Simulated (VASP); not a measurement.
# The cost of calculations on Ru4Al

The system is a crystal of composition Ru4Al. A run at the r²SCAN level (5 atoms, 10×10×10 k mesh) took 10 min in VASP, with 1 MPI rank on an Intel Xeon (Emerald Rapids).

Cell: 5 atoms, space group I4/m, edges of 4.684 Å, angles of 99.5°, 99.5° and 132.1°, 13.93 Å³ per atom. Single points with forces and stress, run with VASP 6.6.1. Settings: a 10×10×10 k mesh; no spin polarisation.

| Method | Basis | Gap (eV) | Pressure (GPa) | Largest force (eV/Å) | Wall time | Hardware |
| --- | --- | --- | --- | --- | --- | --- |
| PBE | PAW (Al, Ru_pv), 520 eV | none | −0.1 | 0.005 | 8.1 min | 1 MPI rank, Intel Xeon 6975P-C (Granite Rapids) |
| r²SCAN | PAW (Al, Ru_pv), 550 eV | none | −4.6 | 0.042 | 10 min | 1 MPI rank, Intel Xeon (Emerald Rapids) |

No cost ratio is given, since the runs differ in hardware and settings. The time of r²SCAN includes a first step with PBE, which took 2.1 min.

Each step of the r²SCAN run was launched with `mpirun -np 1 vasp_std > vasp.out`.

Each time is the wall time of a single run on a shared host, where other jobs can slow it. The results hold for the settings shown, and need not be converged.
